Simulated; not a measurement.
# What r²SCAN and CCSD(T) cost for C6H3ClN2

C6H3ClN2 (SMILES C#Cc1ncc(Cl)cn1) has 12 atoms, and is taken here as neutral and with spin multiplicity 1. A run at the CCSD(T)/def2-SVP level (145 basis functions) finished in 33 s, on 4 threads of an Arm Neoverse V1. Every run below took under a minute.

Neighbour distances: C–Cl 1.72 Å, C–N 1.32 to 1.34 Å, C–C 1.21 to 1.44 Å, C–H 1.07 to 1.10 Å. Single points, run with an electronic-structure code. Each one ran with 4 threads of an Arm Neoverse V1.

| Method | Basis | Energy (hartree) | Correlation energy (hartree) | Wall time | Notes |
| --- | --- | --- | --- | --- | --- |
| MP2 | def2-TZVPP (332 functions) | −798.89270 | −1.48708 | 12 s | 13 frozen orbitals |
| CCSD(T) | def2-SVP (145 functions) | −798.16146 | −1.29530 | 33 s | 13 frozen orbitals |

No ratio is drawn from the two times, since the runs differ in settings.

Another geometry was used too. Neighbour distances: C–Cl 1.72 Å, C–N 1.32 to 1.33 Å, C–C 1.20 to 1.42 Å, C–H 1.05 to 1.08 Å. Single point, computed with an electronic-structure code. Settings: def2-SVP (145 functions); no search from other starts. r²SCAN-D4 took 2.0 s on 4 threads of an Arm Neoverse V1. Result: energy −799.44459 hartree.

The CCSD(T)/def2-SVP run was launched with `dft run input.yaml --threads 4 --pin off --max-ram 7830MiB --events-out events.jsonl --progress --plain --runs-dir runs`.

Each time is the wall time of a single run on a shared host, where other jobs can slow it. The times of the program are those of a development build of December 2026. Unless noted, its times include a search for a lower state from other starts. The results hold for the settings shown, and need not be converged.
